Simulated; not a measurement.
# Timings for Si2H2: PBE, CCSDT(Q) and more

Si2H2 has 4 atoms, and is taken here with a charge of +1 and with spin multiplicity 2. A run at the CCSDT(Q)/cc-pVTZ level (96 basis functions) needed 20 s, on one NVIDIA H100 GPU and 2 threads of an AMD EPYC 7R13 (Zen 3).

Neighbour distances: Si–Si 2.27 Å, Si–H 1.51 Å. Single points, computed with an electronic-structure code.

| Method | Basis | Energy (hartree) | Correlation energy (hartree) | Wall time | Hardware | Notes |
| --- | --- | --- | --- | --- | --- | --- |
| BLYP | def2-QZVPP (200 functions) | −579.81338 | – | 2.3 s | 1 × NVIDIA H100 + 2 threads, AMD EPYC 7R13 (Zen 3) | unrestricted |
| PBE | def2-QZVPP (200 functions) | −579.50508 | – | 3.0 s | 1 × NVIDIA H100 + 2 threads, AMD EPYC 7R13 (Zen 3) | unrestricted |
| B97M-V | def2-QZVPP (200 functions) | −579.64897 | – | 11 s | 1 × NVIDIA H100 + 2 threads, AMD EPYC 7R13 (Zen 3) | unrestricted |
| r²SCAN | def2-QZVPP (200 functions) | −579.73915 | – | 9.5 s | 1 × NVIDIA H100 + 2 threads, AMD EPYC 7R13 (Zen 3) | unrestricted |
| HF | def2-QZVPP (200 functions) | −578.67732 | – | 34 s | 1 thread, AMD EPYC 7R13 (Zen 3) | unrestricted |
| B3LYP | def2-QZVPP (200 functions) | −579.83987 | – | 3.0 s | 1 × NVIDIA H100 + 2 threads, AMD EPYC 7R13 (Zen 3) | unrestricted |
| PBE0 | def2-QZVPP (200 functions) | −579.54700 | – | 3.3 s | 1 × NVIDIA H100 + 2 threads, AMD EPYC 7R13 (Zen 3) | unrestricted |
| ωB97M-V | def2-QZVPP (200 functions) | −579.74333 | – | 2.8 s | 1 × NVIDIA H100 + 2 threads, AMD EPYC 7R13 (Zen 3) | unrestricted |
| B2PLYP | def2-QZVPP (200 functions) | −579.55014 | – | 14 s | 1 × NVIDIA H100 + 2 threads, AMD EPYC 7R13 (Zen 3) | 10 frozen orbitals; unrestricted |
| RPA@PBE | cc-pVTZ (96 functions) | −579.02095 | −0.40167 | 5.5 s | 1 × NVIDIA H100 + 2 threads, AMD EPYC 7R13 (Zen 3) | 10 frozen orbitals; unrestricted |
| CCSD(T) | def2-QZVPP (200 functions) | −578.90223 | −0.22490 | 37 s | 1 × NVIDIA H100 + 2 threads, AMD EPYC 7R13 (Zen 3) | 10 frozen orbitals; unrestricted |
| CCSDT(Q) | cc-pVTZ (96 functions) | −578.89030 | −0.24668 | 20 s | 1 × NVIDIA H100 + 2 threads, AMD EPYC 7R13 (Zen 3) | 10 frozen orbitals; restricted open-shell |
| CCSDTQ | cc-pVDZ (46 functions) | −578.83515 | −0.21314 | 58 s | 1 × NVIDIA H100 + 2 threads, AMD EPYC 7R13 (Zen 3) | 10 frozen orbitals; restricted open-shell |
| full CI | 6-31G (30 functions) | −578.67384 | – | 31 s | 1 × NVIDIA H100 + 2 threads, AMD EPYC 7R13 (Zen 3) | 10 frozen orbitals; restricted open-shell |

No ratio to PBE/def2-QZVPP is drawn for the higher levels, because of different settings or searches for a lower state. ⟨S²⟩ of the unrestricted determinant reaches 1.53, against 0.75 for a pure spin state. The T1 diagnostic reaches 0.087, so coupled cluster is less dependable here than usual. A busy host probably lengthened the run of full CI/6-31G.

The CCSDT(Q)/cc-pVTZ run was launched with `dft run in.yaml --threads 2 --pin off --events-out ev --progress --plain --max-ram 24576MiB --backend cuda --devices 0, --max-vram 18GiB`.

Times are wall-clock times, each measured once on a host shared with other jobs, which makes it rough. Other jobs may have used the GPU too. The times of the program are those of a development build of December 2026. Unless noted, its times include a search for a lower state from other starts. Results belong to these settings; their convergence is not shown here.
